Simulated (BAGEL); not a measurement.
# C2H6N2 at 3 levels of theory: results, times and hardware

C2H6N2 (SMILES C=NNC) has 10 atoms, and is taken here as neutral and with spin multiplicity 1. A run at the B3LYP/cc-pVDZ level (86 basis functions) needed 8.1 s in BAGEL, on 1 thread of an Arm Neoverse V2.

Neighbour distances: N–N 1.33 Å, C–N 1.26 to 1.44 Å, N–H 1.02 Å, C–H 1.07 to 1.10 Å. Single points, run with BAGEL 1.2.2. Settings: cc-pVDZ (86 functions); density fitting with qzvpp-jkfit. Each run used 1 thread of an Arm Neoverse V2.

| Method | Energy (hartree) | HOMO–LUMO gap (eV) | Dipole (D) | Wall time |
| --- | --- | --- | --- | --- |
| HF | −188.07564 | 13.74 | 1.76 | 1.1 s |
| B3LYP | −189.27861 | 6.27 | 1.74 | 8.1 s |
| PBE0 | −189.05555 | 6.74 | 1.77 | 7.5 s |

No ratio to HF is drawn for B3LYP or PBE0, because of a very short run.

The B3LYP run was launched with `BAGEL_NUM_THREADS=1 BAGEL dft.json > dft.out`.

Each time is the wall time of a single run on a shared host, where other jobs can slow it. Results belong to these settings; their convergence is not shown here.
